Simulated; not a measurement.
# B2H3 at 4 levels of theory: results, times and hardware

B2H3 has 5 atoms, and is taken here with a charge of +1 and with spin multiplicity 1. A run at the CCSD(T)/def2-TZVPP level (104 basis functions) took 0.65 s, on 4 threads of an Arm Neoverse V2, building on an earlier run. Every run below took under ten seconds.

Neighbour distances: B–B 1.56 Å, B–H 1.18 to 1.20 Å. Single points, computed with an electronic-structure code. Hardware for each run: 4 threads of an Arm Neoverse V2.
- PBE-D4 (def2-TZVP, 80 functions; no search from other starts; started from an earlier run): 0.25 s; energy −50.97519 hartree, HOMO–LUMO gap 3.08 eV
- r²SCAN-D4 (def2-TZVP, 80 functions; no search from other starts; started from an earlier run): 0.55 s; energy −51.03020 hartree, HOMO–LUMO gap 3.72 eV
- PBE0-D4 (def2-TZVP, 80 functions): 0.25 s; energy −50.99403 hartree, HOMO–LUMO gap 5.53 eV
- CCSD(T) (def2-TZVPP, 104 functions; 2 frozen orbitals; no search from other starts; started from an earlier run): 0.65 s; energy −50.93278 hartree, correlation energy −0.19368 hartree

No ratio to PBE-D4/def2-TZVP is drawn for r²SCAN-D4/def2-TZVP, PBE0-D4/def2-TZVP or CCSD(T)/def2-TZVPP, because of different settings or a start from an earlier run.

The CCSD(T)/def2-TZVPP run was launched with `dft run in.yaml --threads 4 --pin off --events-out ev --progress --plain --max-ram 3916MiB`.

Each time is the wall time of a single run on a shared host, where other jobs can slow it. The times of the program are those of a development build of December 2026. Unless noted, its times include a search for a lower state from other starts. The results hold for the settings shown, and need not be converged.
